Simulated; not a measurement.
# CH3F2Si at 2 levels of theory: results, times and hardware

CH3F2Si (SMILES C[Si+](F)F) has 7 atoms, and is taken here with a charge of +1 and with spin multiplicity 3, which need not be its ground state. A run at the PBE0/def2-TZVPD level (187 basis functions) took 38 s, on 1 thread of an Arm Neoverse N1. Every run below took under a minute.

Neighbour distances: Si–F 1.56 Å, Si–C 1.83 Å, C–H 1.10 Å. Single point, computed with an electronic-structure code. Settings: def2-TZVPD (187 functions); unrestricted. PBE0 took 38 s on 1 thread of an Arm Neoverse N1. Result: energy −528.39271 hartree.

Another geometry was used too. Neighbour distances: Si–F 1.56 Å, Si–C 1.85 Å, C–H 1.10 Å. Single point, run with an electronic-structure code. Settings: def2-SVP (75 functions); unrestricted; no search from other starts. r²SCAN-D4 took 6.3 s on 1 thread of an Arm Neoverse N1. Result: energy −528.20092 hartree.

The PBE0/def2-TZVPD run was launched with `dft run input.yaml --threads 1 --pin off --max-ram 2610MiB --events-out events.jsonl --progress --plain --runs-dir runs`.

Times are wall-clock times, each measured once on a host shared with other jobs, which makes it rough. The program was a development build of December 2026, and later builds may differ in speed. Unless noted, its times include a search for a lower state from other starts. Results belong to these settings; their convergence is not shown here.
